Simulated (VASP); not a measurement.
# The cost of calculations on Sr4Zr3TiO12

The system is a periodic cell of composition Sr4Zr3TiO12. A run at the r²SCAN level (40 atoms, 1×1×1 shifted k mesh) finished in 24 min in VASP, with 1 MPI rank on an Intel Xeon.

Cell: 40 atoms, space group P-1, edges of 8.080 Å, angles of 90°, 13.19 Å³ per atom. Single points with forces and stress, run with VASP 6.6.1. Settings: a 1×1×1 shifted k mesh; no spin polarisation; symmetry off. Each one ran with 1 MPI rank on an Intel Xeon.
- PBEsol (plane waves to 700 eV with PAW (O, Sr_sv, Ti_sv, Zr_sv)): 5.5 min; gap 3.26 eV, pressure 0.4 GPa, largest force 0.021 eV/Å
- r²SCAN (plane waves to 770 eV with PAW (O, Sr_sv, Ti_sv, Zr_sv); also fields on a grid): 24 min; gap 3.72 eV, pressure 3.1 GPa, largest force 0.061 eV/Å

No ratio is drawn from the two times, since the runs differ in settings. The time of r²SCAN includes a first step with PBE, which took 7.6 min.

Each step of the r²SCAN run was launched with `mpirun -np 1 vasp_std > vasp.out`.

Times are wall-clock times, each measured once on a host shared with other jobs, which makes it rough. Gaps are read on the k mesh, which can miss the band edges. The 1×1×1 mesh is coarse, and a denser one would cost more. The results hold for the settings shown, and need not be converged.
